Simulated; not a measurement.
C2H5B2Na at 2 levels of theory: results, times and hardware

C2H5B2Na has 10 atoms, and is taken here as neutral and with spin multiplicity 1. A run at the r²SCAN-D4/def2-SVP level (96 basis functions) took 2.1 s, on 2 threads of an Arm Neoverse V1.

Neighbour distances include: Na–C 2.30 Å, Na–B 2.47 to 3.01 Å, C–C 1.52 Å, B–C 1.48 to 1.56 Å. Single points, computed with an electronic-structure code. Each run used 2 threads of an Arm Neoverse V1.

Method     Basis                    Energy (hartree)  Wall time  Notes
r²SCAN-D4  def2-SVP (96 functions)  −290.87831        2.1 s      no search from other starts
HF         STO-3G (34 functions)    −286.25638        0.14 s

No ratio is drawn from the two times, since the runs differ in settings.

The r²SCAN-D4/def2-SVP run was launched with:
    dft run input.yaml --threads 2 --pin off --max-ram 4350MiB --events-out events.jsonl --progress --plain --runs-dir runs

Each time is the wall time of a single run on a shared host, where other jobs can slow it. The times of the program are those of a development build of December 2026. Unless noted, its times include a search for a lower state from other starts. Results belong to these settings; their convergence is not shown here.
